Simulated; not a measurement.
# How long does r²SCAN take for As2S3?

The system is a crystal of composition As2S3. A run at the r²SCAN level (10 atoms, 4×6×6 k mesh) finished in 65 s, on 1 thread of an Intel Xeon 6975P-C (Granite Rapids). Every run below took under five minutes.

Cell: 10 atoms, space group Ama2, edges of 11.350, 6.651 and 6.651 Å, angles of 139.5°, 90° and 90°, 32.62 Å³ per atom. Single points with forces and stress, run with an electronic-structure code. Settings: no spin polarisation.
- PBE (plane waves to 420 eV with PAW; 2×4×4 mesh): 3.4 s on 4 threads of an Intel Xeon 6975P-C (Granite Rapids); gap 2.12 eV, pressure 0.0 GPa, largest force 0.006 eV/Å
- r²SCAN (plane waves to 500 eV with PAW; 4×6×6 mesh): 65 s on 1 thread of an Intel Xeon 6975P-C (Granite Rapids); gap 2.41 eV, pressure −1.3 GPa, largest force 0.332 eV/Å

No ratio is drawn from the two times, since the runs differ in hardware and settings.

The r²SCAN run was launched with `dft run input.yaml --threads 1 --pin off --max-ram 2560MiB --backend cpu --events-out ev --progress --plain --runs-dir out`.

Times are wall-clock times, each measured once on a host shared with other jobs, which makes it rough. The times of the program are those of a development build of December 2026. Gaps are read on the k mesh, which can miss the band edges. The results hold for the settings shown, and need not be converged.
